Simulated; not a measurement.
# How long does PBE-QIDH take for C2H11InSSi2?

C2H11InSSi2 has 17 atoms, and is taken here with a charge of −1 and with spin multiplicity 2. A run at the PBE-QIDH/def2-TZVPP level (392 basis functions) needed 9.0 s, on one NVIDIA H100 GPU and 2 threads of an AMD EPYC 7R13 (Zen 3). Every run below took under a minute.

Neighbour distances include: In–S 2.82 Å, In–Si 3.08 Å, In–C 2.22 Å, Si–S 2.20 Å. Single points, run with an electronic-structure code. Settings: unrestricted.

| Method | Basis | Energy (hartree) | Wall time | Hardware | Notes |
| --- | --- | --- | --- | --- | --- |
| r²SCAN-D3(BJ) | STO-3G (75 functions) | −6732.73966 | 30 s | 2 threads, AMD EPYC 7R13 (Zen 3) | also forces |
| PBE-QIDH | def2-TZVPP (392 functions) | −1249.24315 | 9.0 s | 1 × NVIDIA H100 + 2 threads, AMD EPYC 7R13 (Zen 3) | 21 frozen orbitals; core potential |

No cost ratio is given, since the runs differ in hardware and settings.

The PBE-QIDH/def2-TZVPP run was launched with `dft run in.yaml --threads 2 --pin off --events-out ev --progress --plain --max-ram 22528MiB --backend cuda --devices 0, --max-vram 18GiB`.

Times are wall-clock times, each measured once on a host shared with other jobs, which makes it rough. Other jobs may have used the GPU too. The times of the program are those of a development build of December 2026. Unless noted, its times include a search for a lower state from other starts. The results hold for the settings shown, and need not be converged.
